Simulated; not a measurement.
SnGe6: results and run times by method

SnGe6 has 7 atoms, and is taken here as neutral and with spin multiplicity 1. A run at the RPA@PBE/def2-SVP level (218 basis functions) needed 17 s, on 4 threads of an Arm Neoverse V1, building on an earlier run.

Neighbour distances: Sn–Ge 2.87 to 2.88 Å, Ge–Ge 2.65 to 2.79 Å. Single points, run with an electronic-structure code. Settings: no search from other starts. Hardware for each run: 4 threads of an Arm Neoverse V1.

Method   Basis                       Energy (hartree)  Correlation energy (hartree)  HOMO–LUMO gap (eV)  Dipole (D)  Wall time  Notes
PBE-D4   def2-SVP (218 functions)    −12673.13542      –                             1.71                –           6.0 s      core potential; started from an earlier run
r²SCAN   def2-TZVPP (338 functions)  −12676.56828      –                             –                   1.02        30 s       core potential; also forces
HF       STO-3G (135 functions)      −18273.83383      –                             7.77                –           4.9 s
PBE0-D4  def2-SVP (218 functions)    −12673.42826      –                             3.03                –           16 s       core potential; started from an earlier run
MP2      def2-SVP (218 functions)    −12665.55583      −1.49424                      –                   –           17 s       58 frozen orbitals; core potential; started from an earlier run
RPA@PBE  def2-SVP (218 functions)    −12665.95918      −2.01119                      –                   –           17 s       58 frozen orbitals; core potential; started from an earlier run

No ratio to PBE-D4/def2-SVP is drawn for the higher levels, because of different settings or a start from an earlier run.

The RPA@PBE/def2-SVP run was launched with:
    dft run in.yaml --threads 4 --pin off --events-out ev --progress --plain --max-ram 4787MiB

Each time is the wall time of a single run on a host shared with other jobs, which makes it rough. The times of the program are those of a development build of December 2026. Results belong to these settings; their convergence is not shown here.
